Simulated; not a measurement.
# How long does HSE06 take for Cd48HSe48?

The system is a supercell of composition Cd48HSe48. A run at the HSE06 level (97 atoms, 1×1×1 shifted k mesh) finished in 9.6 min, on one NVIDIA GB300 GPU and 8 threads of an Arm Neoverse V2. Every run below took under ten minutes.

Cell: 97 atoms, edges of 12.907, 14.903 and 14.042 Å, angles of 90°, 27.84 Å³ per atom. Single point with forces, populations and analysis of states, computed with an electronic-structure code. Settings: plane waves to 420 eV with PAW; a 1×1×1 shifted k mesh; spin-polarised; symmetry off. HSE06 took 9.6 min on one NVIDIA GB300 GPU and 8 threads of an Arm Neoverse V2. Result: largest force 0.181 eV/Å.

At one k point in this cell, the results of HSE06 may be off.

Starting cell: 97 atoms, edges of 12.907, 14.903 and 14.042 Å, angles of 90°, 27.84 Å³ per atom. Its atoms' positions may differ from those above. Relaxation of the atoms, run with an electronic-structure code. Further output: populations. Settings: plane waves to 420 eV with PAW; a 1×1×1 shifted k mesh; spin-polarised; symmetry off. PBEsol took 92 s on one NVIDIA GB300 GPU and 8 threads of an Arm Neoverse V2. Result: gap 0.68 eV, net moment 1.00 μB.

The HSE06 run was launched with `dft run in.yaml --threads 8 --pin off --max-ram 118750MiB --runs-dir r --events-out ev --progress --plain --backend cuda --devices 0,`.

Times are wall-clock times, each measured once on a host shared with other jobs, which makes it rough. Other jobs may have used the GPU too. The program was a development build of December 2026, and later builds may differ in speed. With spin, its times can include a search for a lower state. Gaps lie between the cell's highest filled and lowest empty level on the k mesh. The results hold for the settings shown, and need not be converged.
